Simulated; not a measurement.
# How long does B3LYP take for C2H3BO?

C2H3BO (SMILES B#CCO) has 7 atoms, and is taken here as neutral and with spin multiplicity 1. A run at the B3LYP-D4/def2-TZVPP level (166 basis functions) needed 3.0 s, on 2 threads of an Arm Neoverse V1. Every run below took under a minute.

Neighbour distances include: C–O 1.40 Å, C–C 1.42 Å, B–C 1.41 Å, O–H 0.96 Å. Single points, run with an electronic-structure code. Settings: def2-TZVPP (166 functions). Hardware for each run: 2 threads of an Arm Neoverse V1.

| Method | Energy (hartree) | HOMO–LUMO gap (eV) | Wall time |
| --- | --- | --- | --- |
| PBE-D4 | −177.69245 | – | 2.8 s |
| r²SCAN-D4 | −177.80158 | – | 5.5 s |
| B3LYP-D4 | −177.91808 | – | 3.0 s |
| PBE0-D4 | −177.68908 | 2.23 | 3.3 s |
| ωB97M-V | −177.83209 | – | 21 s |

At the same numerical settings on the same kind of machine, r²SCAN-D4 took about 2.0 times as long as PBE-D4, and ωB97M-V about 7.4 times.

The B3LYP-D4 run was launched with `dft run in.yaml --threads 2 --pin off --events-out ev --progress --plain --max-ram 4352MiB`.

Times are wall-clock times, each measured once on a host shared with other jobs, which makes it rough. The program was a development build of December 2026, and later builds may differ in speed. Unless noted, its times include a search for a lower state from other starts. Results belong to these settings; their convergence is not shown here.
